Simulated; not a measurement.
# How long does RPA@PBE take for Li6Se4?

Li6Se4 has 10 atoms, and is taken here with a charge of −1 and with spin multiplicity 2. A run at the RPA@PBE/def2-SVPD level (236 basis functions) took 34 s, on 4 threads of an Intel Xeon 6975P-C (Granite Rapids), building on an earlier run.

Neighbour distances: Li–Se 2.38 to 2.63 Å, Li–Li 2.65 to 2.66 Å. Single points, run with an electronic-structure code. Settings: unrestricted; no search from other starts. Each one ran with 4 threads of an Intel Xeon 6975P-C (Granite Rapids).

| Method | Basis | Energy (hartree) | Correlation energy (hartree) | Wall time | Notes |
| --- | --- | --- | --- | --- | --- |
| PBE-D4 | def2-SVP (182 functions) | −9649.11424 | – | 7.0 s | started from an earlier run; also forces |
| r²SCAN-D4 | def2-SVP (182 functions) | −9650.65125 | – | 14 s | started from an earlier run |
| HF | STO-3G (102 functions) | −9539.00520 | – | 2.0 s |  |
| PBE0-D4 | def2-SVP (182 functions) | −9649.44958 | – | 11 s | started from an earlier run |
| MP2 | def2-SVPD (236 functions) | −9644.46486 | −1.02424 | 19 s | 36 frozen orbitals; started from an earlier run |
| RPA@PBE | def2-SVPD (236 functions) | −9644.88756 | −1.54877 | 34 s | 36 frozen orbitals; started from an earlier run |

No ratio to PBE-D4/def2-SVP is drawn for the higher levels, since the runs differ in settings.

The RPA@PBE/def2-SVPD run was launched with `dft run in.yaml --threads 4 --pin off --events-out ev --progress --plain --max-ram 4787MiB`.

Times are wall-clock times, each measured once on a host shared with other jobs, which makes it rough. The program was a development build of December 2026, and later builds may differ in speed. Results belong to these settings; their convergence is not shown here.
